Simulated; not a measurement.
# Timings for Mg3Br4: PBE, RPA@PBE and more

Mg3Br4 has 7 atoms, and is taken here with a charge of +1 and with spin multiplicity 2. A run at the RPA@PBE/def2-SVP level (182 basis functions) needed 4.6 s, on 4 threads of an AMD EPYC 9R45 (Zen 5), building on an earlier run.

Neighbour distances: Mg–Br 2.47 to 2.71 Å, Mg–Mg 3.14 Å. Single points, computed with an electronic-structure code. Settings: def2-SVP (182 functions); unrestricted; started from an earlier run. Each one ran with 4 threads of an AMD EPYC 9R45 (Zen 5).

| Method | Energy (hartree) | Correlation energy (hartree) | Wall time | Notes |
| --- | --- | --- | --- | --- |
| PBE-D4 | −10893.61556 | – | 4.0 s |  |
| r²SCAN-D4 | −10895.43533 | – | 4.8 s | no search from other starts |
| HSE06-D4 | −10894.03688 | – | 4.9 s | no search from other starts |
| PBE0-D4 | −10894.03463 | – | 4.5 s | no search from other starts |
| B2PLYP | −10893.60148 | – | 6.5 s | 39 frozen orbitals; no search from other starts |
| MP2 | −10888.21503 | −1.01193 | 3.2 s | 39 frozen orbitals; no search from other starts |
| RPA@PBE | −10888.60761 | −1.47460 | 4.6 s | 39 frozen orbitals; no search from other starts |

No ratio to PBE-D4 is drawn for the higher levels, since the runs differ in settings.

The RPA@PBE run was launched with `dft run in.yaml --threads 4 --pin off --events-out ev --progress --plain --max-ram 4787MiB`.

Each time is the wall time of a single run on a host shared with other jobs, which makes it rough. The times of the program are those of a development build of December 2026. Unless noted, its times include a search for a lower state from other starts. Results belong to these settings; their convergence is not shown here.
